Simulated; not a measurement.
# Timings for C5H3NO: r²SCAN, CCSD(T) and more

C5H3NO (SMILES C#CC(C#N)C=O) has 10 atoms, and is taken here as neutral and with spin multiplicity 1. A run at the CCSD(T)/def2-SVP level (113 basis functions) took 26 s, on 2 threads of an Intel Xeon at 2.5 GHz (Skylake/Cascade Lake).

Neighbour distances: C–O 1.19 Å, C–N 1.16 Å, C–C 1.21 to 1.55 Å, C–H 1.07 to 1.12 Å. Single points, computed with an electronic-structure code. Each run used 2 threads of an Intel Xeon at 2.5 GHz (Skylake/Cascade Lake).
- MP2 (def2-TZVPP, 259 functions; 7 frozen orbitals): 20 s; energy −321.59626 hartree, correlation energy −1.17605 hartree
- CCSD(T) (def2-SVP, 113 functions; 7 frozen orbitals): 26 s; energy −321.08489 hartree, correlation energy −1.03564 hartree

No ratio is drawn from the two times, since the runs differ in settings.

Another geometry was used too. Neighbour distances: C–O 1.19 Å, C–N 1.14 Å, C–C 1.20 to 1.53 Å, C–H 1.05 to 1.10 Å. Single point, run with an electronic-structure code. Settings: def2-SVP (113 functions); no search from other starts. r²SCAN-D4 took 3.9 s on 2 threads of an Intel Xeon at 2.5 GHz (Skylake/Cascade Lake). Result: energy −321.76055 hartree, HOMO–LUMO gap 4.33 eV.

The CCSD(T)/def2-SVP run was launched with `dft run input.yaml --threads 2 --pin off --max-ram 5220MiB --events-out events.jsonl --progress --plain --runs-dir runs`.

Times are wall-clock times, each measured once on a host shared with other jobs, which makes it rough. The times of the program are those of a development build of December 2026. Unless noted, its times include a search for a lower state from other starts. Results belong to these settings; their convergence is not shown here.
